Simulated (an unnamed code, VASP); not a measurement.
# MgZn3O4: results and run times by method

The system is a crystal of composition MgZn3O4. A run at the r²SCAN level (8 atoms, 8×8×8 k mesh) finished in 16 s in the unnamed code, on 2 threads of an Arm Neoverse V2.

Cell: 8 atoms, space group I4/mmm, edges of 5.213 Å, angles of 131.9°, 131.9° and 70.4°, 9.62 Å³ per atom. Single points with forces, stress and bands on a path, run with the unnamed code. Settings: an 8×8×8 k mesh; no spin polarisation. Each one ran with 2 threads of an Arm Neoverse V2.

| Method | Basis | Gap (eV) | Pressure (GPa) | Largest force (eV/Å) | Wall time |
| --- | --- | --- | --- | --- | --- |
| PBE | PAW, 420 eV | 1.36 | 7.3 | 0.056 | 6.8 s |
| r²SCAN | PAW, 500 eV | 1.99 | 0.0 | 0.005 | 16 s |

No ratio is drawn from the two times, since the runs differ in settings.

Starting cell: 8 atoms, space group I4/mmm, edges of 5.211 Å, angles of 131.8°, 131.8° and 70.5°, 9.62 Å³ per atom. Relaxation of cell and atoms, computed with VASP 6.6.1. Settings: plane waves to 660 eV with PAW (Mg, O, Zn); an 8×8×8 k mesh; no spin polarisation. r²SCAN+rVV10 result: relaxed volume 9.57 Å³/atom, gap 1.96 eV.

r²SCAN+rVV10 includes a first relaxation with PBE.

The r²SCAN run was launched with `dft run input.yaml --threads 2 --pin off --max-ram 3686MiB --backend cpu --events-out ev --progress --plain --runs-dir out`.

Each time is the wall time of a single run on a host shared with other jobs, which makes it rough. The unnamed code was a development build of December 2026, and later builds may differ in speed. Gaps are read on the k mesh, which can miss the band edges. The results hold for the settings shown, and need not be converged.
